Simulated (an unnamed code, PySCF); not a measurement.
Timings for C5H11N: PBE, CCSD(T) and more

C5H11N (SMILES C1CCNCC1) has 17 atoms, and is taken here as neutral and with spin multiplicity 1. A run at the CCSD(T)/def2-TZVPP level (340 basis functions) needed 13 s in the unnamed code, on one NVIDIA H100 GPU and 2 threads of an AMD EPYC 7R13 (Zen 3).

Neighbour distances: C–N 1.45 Å, C–C 1.52 Å, N–H 1.01 Å, C–H 1.09 to 1.10 Å. Single points, run with the unnamed code. Hardware for each run: one NVIDIA H100 GPU and 2 threads of an AMD EPYC 7R13 (Zen 3).

Method     Basis                       Energy (hartree)  Correlation energy (hartree)  HOMO–LUMO gap (eV)  Dipole (D)  Wall time  Notes
LDA        def2-TZVPP (340 functions)  −249.69165        –                             5.11                –           1.8 s
revPBE-D4  def2-TZVPP (340 functions)  −251.96156        –                             5.16                –           2.3 s
B97M-V     def2-TZVPP (340 functions)  −251.99556        –                             5.74                –           2.8 s
r²SCAN-D4  def2-TZVPP (340 functions)  −251.84576        –                             6.12                1.11        2.7 s      also forces
BHLYP-D4   def2-TZVPP (340 functions)  −251.85242        –                             9.28                –           4.0 s
HSE06-D4   def2-TZVPP (340 functions)  −251.68918        –                             6.56                –           4.5 s
PBE0-D4    def2-TZVPP (340 functions)  −251.70548        –                             7.33                –           2.2 s
B2PLYP     def2-TZVPP (340 functions)  −251.76264        –                             –                   –           4.7 s      6 frozen orbitals
MP2        def2-QZVPP (672 functions)  −251.43611        −1.14194                      –                   –           7.0 s      6 frozen orbitals
RPA@PBE    def2-TZVPP (340 functions)  −251.99937        −1.77412                      –                   –           2.9 s      6 frozen orbitals
CCSD(T)    def2-TZVPP (340 functions)  −251.45701        −1.17455                      –                   –           13 s       6 frozen orbitals

No ratio to LDA/def2-TZVPP is drawn for the higher levels, because of different settings or a GPU on a shared host.

Another geometry was used too. Neighbour distances: C–N 1.45 Å, C–C 1.53 Å, N–H 1.02 Å, C–H 1.09 Å. Single points, computed with PySCF 2.14.0. Settings: 6-31G* (106 functions). Each one ran with 1 thread of an Arm Neoverse V1.

Method   Energy (hartree)  Correlation energy (hartree)  HOMO–LUMO gap (eV)  Dipole (D)  Notes
PBE      −251.54632        –                             6.06                1.11
r²SCAN   −251.73411        –                             6.89                1.16
PBE0     −251.59592        –                             8.52                1.20
B2PLYP   −251.57898        –                             –                   –           6 frozen orbitals
CCSD(T)  −251.08346        −0.89845                      –                   –           6 frozen orbitals

The CCSD(T)/def2-TZVPP run was launched with:
    dft run in.yaml --threads 2 --pin off --events-out ev --progress --plain --max-ram 22528MiB --backend cuda --devices 0, --max-vram 18GiB

Each time is the wall time of a single run on a shared host, where other jobs can slow it. Other jobs may have used the GPU too. The times of the unnamed code are those of a development build of December 2026. Unless noted, its times include a search for a lower state from other starts. Results belong to these settings; their convergence is not shown here.
